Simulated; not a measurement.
Timings for C2H6Cl2GaN: PBE, CCSD(T) and more

C2H6Cl2GaN has 12 atoms, and is taken here with a charge of +1 and with spin multiplicity 2. A run at the CCSD(T)/def2-TZVPP level (309 basis functions) finished in 65 s, on one NVIDIA H100 GPU and 2 threads of an AMD EPYC 7R13 (Zen 3).

Neighbour distances: Ga–Cl 2.13 Å, Ga–N 1.80 Å, C–N 1.44 Å, C–H 1.09 to 1.10 Å. Single points, computed with an electronic-structure code. Settings: unrestricted. Each one ran with one NVIDIA H100 GPU and 2 threads of an AMD EPYC 7R13 (Zen 3).

Method     Basis                       Energy (hartree)  Correlation energy (hartree)  Wall time  Notes
PBE-D4     def2-TZVPP (309 functions)  −2978.88314       –                             13 s
r²SCAN-D4  def2-TZVPP (309 functions)  −2979.57424       –                             9.5 s
B3LYP-D4   def2-TZVPP (309 functions)  −2979.81482       –                             7.5 s
PBE0-D4    def2-TZVPP (309 functions)  −2979.01022       –                             6.0 s
ωB97M-V    def2-TZVPP (309 functions)  −2979.49847       –                             13 s
B2PLYP     def2-TZVPP (309 functions)  −2978.97157       –                             16 s       22 frozen orbitals
MP2        def2-QZVPP (580 functions)  −2977.35035       −1.42061                      17 s       22 frozen orbitals
CCSD(T)    def2-TZVPP (309 functions)  −2977.07055       −1.21271                      65 s       22 frozen orbitals

No ratio to PBE-D4/def2-TZVPP is drawn for the higher levels, because of different settings or searches for a lower state.

The CCSD(T)/def2-TZVPP run was launched with:
    dft run in.yaml --threads 2 --pin off --events-out ev --progress --plain --max-ram 32768MiB --backend cuda --devices 0, --max-vram 18GiB

Each time is the wall time of a single run on a shared host, where other jobs can slow it. Other jobs may have used the GPU too. The times of the program are those of a development build of December 2026. Unless noted, its times include a search for a lower state from other starts. The results hold for the settings shown, and need not be converged.
